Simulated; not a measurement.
# C2H3PSn: results and run times by method

C2H3PSn (SMILES C[C]1=[Sn]=[P]1) has 7 atoms, and is taken here as neutral and with spin multiplicity 1. A run at the CCSD(T)/def2-SVP level (87 basis functions) needed 8.1 s, on 1 thread of an Arm Neoverse V2. Every run below took under a minute.

Neighbour distances include: Sn–P 2.56 Å, Sn–C 2.18 Å, C–P 1.71 Å, C–C 1.49 Å. Single points, computed with an electronic-structure code. Settings: core potential. Each one ran with 1 thread of an Arm Neoverse V2.
- PBE0 (def2-TZVPD, 200 functions; also forces): 11 s; energy −633.46402 hartree, HOMO–LUMO gap 3.38 eV, dipole 1.74 D
- MP2 (def2-TZVPP, 196 functions; 11 frozen orbitals): 8.1 s; energy −632.36037 hartree, correlation energy −0.78763 hartree
- CCSD(T) (def2-SVP, 87 functions; 11 frozen orbitals): 8.1 s; energy −631.90278 hartree, correlation energy −0.54054 hartree

No ratio to PBE0/def2-TZVPD is drawn for MP2/def2-TZVPP or CCSD(T)/def2-SVP, since the runs differ in settings.

Another geometry was used too. Neighbour distances include: Sn–P 2.47 Å, Sn–C 2.14 Å, C–P 1.71 Å, C–C 1.48 Å. Single point, computed with an electronic-structure code. Settings: def2-SVP (87 functions); no search from other starts; core potential. r²SCAN-D4 took 2.4 s on 1 thread of an Arm Neoverse V2. Result: energy −633.47941 hartree.

The CCSD(T)/def2-SVP run was launched with `dft run input.yaml --threads 1 --pin off --max-ram 2610MiB --events-out events.jsonl --progress --plain --runs-dir runs`.

Each time is the wall time of a single run on a host shared with other jobs, which makes it rough. The times of the program are those of a development build of December 2026. Unless noted, its times include a search for a lower state from other starts. Results belong to these settings; their convergence is not shown here.
